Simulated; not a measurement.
# Timings for GaAlBSiH4Cl: PBE0, CCSD(T) and more

GaAlBSiH4Cl has 9 atoms, and is taken here as neutral and with spin multiplicity 1. A run at the CCSD(T)/def2-SVP level (120 basis functions) finished in 11 s, on 2 threads of an Intel Xeon Platinum 8375C (Ice Lake). Every run below took under a minute.

Neighbour distances include: Ga–Si 2.29 Å, Ga–Al 2.93 Å, Al–Cl 2.11 Å, B–Si 1.89 Å. Single points, computed with an electronic-structure code. Each run used 2 threads of an Intel Xeon Platinum 8375C (Ice Lake).

| Method | Basis | Energy (hartree) | Correlation energy (hartree) | HOMO–LUMO gap (eV) | Dipole (D) | Wall time | Notes |
| --- | --- | --- | --- | --- | --- | --- | --- |
| PBE0 | def2-TZVPD (259 functions) | −2943.62099 | – | 3.86 | 2.47 | 13 s | also forces |
| MP2 | def2-TZVPP (261 functions) | −2941.37727 | −0.71832 | – | – | 8.7 s | 25 frozen orbitals |
| CCSD(T) | def2-SVP (120 functions) | −2940.69901 | −0.65826 | – | – | 11 s | 25 frozen orbitals |

No ratio to PBE0/def2-TZVPD is drawn for MP2/def2-TZVPP or CCSD(T)/def2-SVP, since the runs differ in settings.

The CCSD(T)/def2-SVP run was launched with `dft run input.yaml --threads 2 --pin off --max-ram 4350MiB --events-out events.jsonl --progress --plain --runs-dir runs`.

Times are wall-clock times, each measured once on a host shared with other jobs, which makes it rough. The times of the program are those of a development build of December 2026. Unless noted, its times include a search for a lower state from other starts. Results belong to these settings; their convergence is not shown here.
